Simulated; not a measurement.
# The cost of calculations on Ba2CaIrO6

The system is a crystal of composition Ba2CaIrO6. A relaxation of cell and atoms at the r²SCAN level (10 atoms, 7×7×7 k mesh) finished in 26 s, on 4 threads of an Intel Xeon Platinum 8259CL (Cascade Lake). Every run below took under a minute.

Starting cell: 10 atoms, space group Fm-3m, edges of 5.914 Å, angles of 60°, 14.63 Å³ per atom. Relaxations of cell and atoms, run with an electronic-structure code.
- PBEsol (plane waves to 420 eV with PAW; 4×4×4 mesh; spin-polarised; also populations): 45 s on 1 thread of an Intel Xeon at 2.7 GHz; relaxed volume 14.34 Å³/atom, no gap, net moment 2.60 μB
- r²SCAN (plane waves to 500 eV with PAW (an earlier set); 7×7×7 mesh; no spin polarisation): 26 s on 4 threads of an Intel Xeon Platinum 8259CL (Cascade Lake); relaxed volume 14.58 Å³/atom, no gap

No ratio is drawn from the two times, since the runs differ in hardware and settings.

The r²SCAN run was launched with `dft run input.yaml --threads 4 --pin off --max-ram 10240MiB --backend cpu --events-out ev --progress --plain --runs-dir out`.

Each time is the wall time of a single run on a shared host, where other jobs can slow it. The times of the program are those of a development build of December 2026. Results belong to these settings; their convergence is not shown here.
